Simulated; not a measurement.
# Timings for C2H8AsN: PBE, CCSD(T) and more

C2H8AsN has 12 atoms, and is taken here as neutral and with spin multiplicity 1. A run at the CCSD(T)/def2-TZVP level (189 basis functions) took 1.9 min, on 4 threads of an Arm Neoverse N1, building on an earlier run.

Neighbour distances: As–N 1.87 Å, C–N 1.45 Å, As–H 1.53 to 1.55 Å, C–H 1.10 to 1.11 Å. Single points, run with an electronic-structure code. Settings: no search from other starts. Each run used 4 threads of an Arm Neoverse N1.

| Method | Basis | Energy (hartree) | Correlation energy (hartree) | HOMO–LUMO gap (eV) | Wall time | Notes |
| --- | --- | --- | --- | --- | --- | --- |
| PBE-D4 | def2-TZVP (189 functions) | −2371.16474 | – | 4.28 | 2.7 s | started from an earlier run |
| revPBE-D4 | def2-TZVP (189 functions) | −2371.48553 | – | 4.35 | 2.7 s | started from an earlier run |
| B97M-V | def2-TZVP (189 functions) | −2371.25461 | – | 4.86 | 13 s | started from an earlier run |
| r²SCAN-D4 | def2-TZVP (189 functions) | −2371.58504 | – | 4.78 | 6.0 s | started from an earlier run |
| HF | 6-31G (70 functions) | −2368.58336 | – | 13.02 | 0.70 s |  |
| BHLYP-D4 | def2-TZVP (189 functions) | −2371.58152 | – | 8.62 | 4.1 s | started from an earlier run |
| HSE06-D4 | def2-TZVP (189 functions) | −2371.23973 | – | 5.69 | 4.3 s | started from an earlier run |
| PBE0-D4 | def2-TZVP (189 functions) | −2371.24671 | – | 6.47 | 4.0 s | started from an earlier run |
| PBE-QIDH | def2-TZVP (189 functions) | −2370.89099 | – | – | 18 s | 12 frozen orbitals; started from an earlier run; also forces |
| RPA@PBE | def2-TZVP (189 functions) | −2370.34565 | −1.34075 | – | 6.5 s | 12 frozen orbitals; started from an earlier run |
| CCSD(T) | def2-TZVP (189 functions) | −2369.95922 | −0.89826 | – | 1.9 min | 12 frozen orbitals; started from an earlier run |

No ratio to PBE-D4/def2-TZVP is drawn for the higher levels, because of different settings or a start from an earlier run.

The CCSD(T)/def2-TZVP run was launched with `dft run in.yaml --threads 4 --pin off --events-out ev --progress --plain --max-ram 3916MiB`.

Times are wall-clock times, each measured once on a host shared with other jobs, which makes it rough. The program was a development build of December 2026, and later builds may differ in speed. Results belong to these settings; their convergence is not shown here.
